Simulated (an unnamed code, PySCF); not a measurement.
What PBE and CCSD(T) cost for C2H4O3

C2H4O3 has 9 atoms, and is taken here as neutral and with spin multiplicity 1. A run at the CCSD(T)/def2-QZVPP level (400 basis functions) finished in 16 s in the unnamed code, on one NVIDIA H100 GPU and 4 threads of an AMD EPYC 7R13 (Zen 3).

Neighbour distances: C–O 1.20 to 1.42 Å, O–H 0.97 Å, C–H 1.10 Å. Single points, run with the unnamed code.

Method     Basis                       Energy (hartree)  Dipole (D)  Wall time  Hardware                                            Notes
PBE-D4     def2-TZVPP                  −304.11511        0.60        1.3 s      1 × NVIDIA H100 + 4 threads, AMD EPYC 7R13 (Zen 3)  also forces
r²SCAN-D4  def2-TZVPP                  −304.29000        0.62        1.1 s      1 × NVIDIA H100 + 4 threads, AMD EPYC 7R13 (Zen 3)  also forces
B3LYP-D4   def2-TZVPP                  −304.45243        0.62        1.2 s      1 × NVIDIA H100 + 4 threads, AMD EPYC 7R13 (Zen 3)  also forces
PBE0-D4    def2-TZVPP                  −304.11551        0.61        1.6 s      1 × NVIDIA H100 + 4 threads, AMD EPYC 7R13 (Zen 3)  also forces
ωB97M-V    def2-TZVPP                  −304.34620        0.61        2.6 s      1 × NVIDIA H100 + 4 threads, AMD EPYC 7R13 (Zen 3)  also forces
B2PLYP     def2-TZVPP                  −304.22993        –           1.9 s      1 × NVIDIA H100 + 4 threads, AMD EPYC 7R13 (Zen 3)
MP2        def2-TZVPP                  −303.83344        –           1.6 s      1 × NVIDIA H100 + 4 threads, AMD EPYC 7R13 (Zen 3)
CCSD(T)    def2-SVP                    −303.30684        –           2.2 s      4 threads, AMD EPYC 7R13 (Zen 3)
CCSD(T)    def2-TZVPP                  −303.88967        –           2.9 s      1 × NVIDIA H100 + 4 threads, AMD EPYC 7R13 (Zen 3)
CCSD(T)    def2-QZVPP (400 functions)  −303.97668        –           16 s       1 × NVIDIA H100 + 4 threads, AMD EPYC 7R13 (Zen 3)

No ratio to PBE-D4/def2-TZVPP is drawn for the higher levels, because of different hardware or settings or a GPU on a shared host.

Another geometry was used too. Neighbour distances: C–O 1.20 to 1.42 Å, O–H 0.96 Å, C–H 1.09 Å. Single points, run with the unnamed code. Settings: def2-TZVPP. Hardware for each run: 4 threads of an AMD EPYC 9R14 (Zen 4).

Method   Energy (hartree)  Correlation energy (hartree)  HOMO–LUMO gap (eV)  Wall time  Notes
BLYP-D4  −304.38929        –                             6.71                0.95 s
RPA@PBE  −304.33017        −1.58195                      –                   2.4 s      5 frozen orbitals

No ratio is drawn from the two times, because of a very short run.

Neighbour distances at the start: C–O 1.22 to 1.43 Å, O–H 0.98 Å, C–H 1.10 to 1.11 Å. Geometry optimisations, computed with the unnamed code.

Method     Basis       Energy (hartree)  Dipole (D)  Wall time  Hardware
PBE-D4     def2-SVP    −303.75764        0.42        2.4 s      4 threads, Arm Neoverse V2
r²SCAN-D4  def2-TZVPP  −304.29065        0.65        17 s       4 threads, Intel Xeon Platinum 8259CL (Cascade Lake)
B3LYP-D4   def2-TZVPP  −304.45305        0.70        17 s       4 threads, Intel Xeon Platinum 8259CL (Cascade Lake)

No ratio to PBE-D4/def2-SVP is drawn for r²SCAN-D4/def2-TZVPP or B3LYP-D4/def2-TZVPP, since the runs differ in hardware and settings.

Another geometry was used too. Neighbour distances: C–O 1.19 to 1.41 Å, O–H 0.96 Å, C–H 1.09 to 1.10 Å. Single points, run with PySCF 2.14.0. Settings: def2-TZVPP (211 functions); density fitting. Each one ran with 2 threads of an Intel Xeon Platinum 8488C (Sapphire Rapids).

Method     Energy (hartree)  Correlation energy (hartree)  HOMO–LUMO gap (eV)  Dipole (D)  Notes
PBE-D4     −304.10029        –                             6.31                5.36
r²SCAN-D4  −304.27417        –                             7.37                5.52
PBE0-D4    −304.09917        –                             8.90                5.57
B2PLYP     −304.21288        –                             –                   –           5 frozen orbitals
MP2        −303.81562        −1.02656                      –                   –           5 frozen orbitals
CCSD(T)    −303.87308        −1.08402                      –                   –           5 frozen orbitals

MP2 gives 95 % of the correlation energy of CCSD(T).

The CCSD(T)/def2-TZVPP (PySCF) run was launched with:
    python input.py

Each time is the wall time of a single run on a shared host, where other jobs can slow it. Other jobs may have used the GPU too. The times of the unnamed code are those of a development build of December 2026. Unless noted, its times include a search for a lower state from other starts. The results hold for the settings shown, and need not be converged.
